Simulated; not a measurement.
# Timings for Se3: PBE, CCSD(T) and more

Se3 has 3 atoms, and is taken here with a charge of −1 and with spin multiplicity 4, which need not be its ground state. A run at the CCSD(T)/def2-SVPD level (123 basis functions) took 28 s, on 4 threads of an Arm Neoverse V1, building on an earlier run.

Neighbour distances: Se–Se 2.36 Å. Single points, computed with an electronic-structure code. Settings: unrestricted; no search from other starts; started from an earlier run. Hardware for each run: 4 threads of an Arm Neoverse V1.

| Method | Basis | Energy (hartree) | Correlation energy (hartree) | Wall time | Notes |
| --- | --- | --- | --- | --- | --- |
| BLYP-D4 | def2-TZVPD (171 functions) | −7204.86291 | – | 4.7 s |  |
| PBE-D4 | def2-TZVPD (171 functions) | −7203.66598 | – | 4.2 s |  |
| B97M-V | def2-TZVPD (171 functions) | −7203.40388 | – | 15 s |  |
| r²SCAN-D4 | def2-TZVPD (171 functions) | −7204.70129 | – | 9.5 s |  |
| HF | def2-TZVPD (171 functions) | −7199.56803 | – | 7.0 s |  |
| CAM-B3LYP-D4 | def2-TZVPD (171 functions) | −7205.08745 | – | 14 s |  |
| PBE0-D4 | def2-TZVPD (171 functions) | −7203.87760 | – | 8.0 s |  |
| B2PLYP | def2-TZVPD (171 functions) | −7203.59139 | – | 15 s | 27 frozen orbitals |
| MP2 | def2-TZVPD (171 functions) | −7200.36677 | −0.79874 | 8.0 s | 27 frozen orbitals |
| RPA@PBE | def2-TZVPD (171 functions) | −7200.70599 | −1.20370 | 6.0 s | 27 frozen orbitals |
| CCSD(T) | def2-SVPD (123 functions) | −7199.42019 | −0.74170 | 28 s | 27 frozen orbitals |

No ratio to PBE-D4/def2-TZVPD is drawn for the higher levels, because of different settings or a start from an earlier run.

The CCSD(T)/def2-SVPD run was launched with `dft run in.yaml --threads 4 --pin off --events-out ev --progress --plain --max-ram 3916MiB`.

Each time is the wall time of a single run on a host shared with other jobs, which makes it rough. The times of the program are those of a development build of December 2026. The results hold for the settings shown, and need not be converged.
